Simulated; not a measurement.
# ZnGa31As32: results and run times by method

The system is a supercell of composition ZnGa31As32 with a charge of −2 per cell. A run at the HSE06 level (64 atoms, 1×1×1 shifted k mesh) took 90 s, on one NVIDIA GB200 GPU and 8 threads of an Arm Neoverse V2. Every run below took under five minutes.

Cell: 64 atoms, edges of 11.320 Å, angles of 90°, 22.67 Å³ per atom. Single points with forces, populations and analysis of states, run with an electronic-structure code. Settings: a 1×1×1 shifted k mesh; spin-polarised; symmetry off. Each run used one NVIDIA GB200 GPU and 8 threads of an Arm Neoverse V2.

| Method | Basis | Gap (eV) | Largest force (eV/Å) | Net moment (μB) | Wall time |
| --- | --- | --- | --- | --- | --- |
| r²SCAN | PAW, 500 eV | 0.09 | 0.104 | 0.98 | 8.9 s |
| HSE06 | PAW, 420 eV | – | 0.178 | – | 90 s |

No cost ratio is given, since the runs differ in settings. At one k point in this cell, the results of HSE06 may be off.

The HSE06 run was launched with `dft run in.yaml --threads 8 --pin off --max-ram 118750MiB --runs-dir r --events-out ev --progress --plain --backend cuda --devices 0, --max-vram 170GiB`.

Each time is the wall time of a single run on a host shared with other jobs, which makes it rough. Other jobs may have used the GPU too. The program was a development build of December 2026, and later builds may differ in speed. With spin, its times can include a search for a lower state. Gaps lie between the cell's highest filled and lowest empty level on the k mesh. Results belong to these settings; their convergence is not shown here.
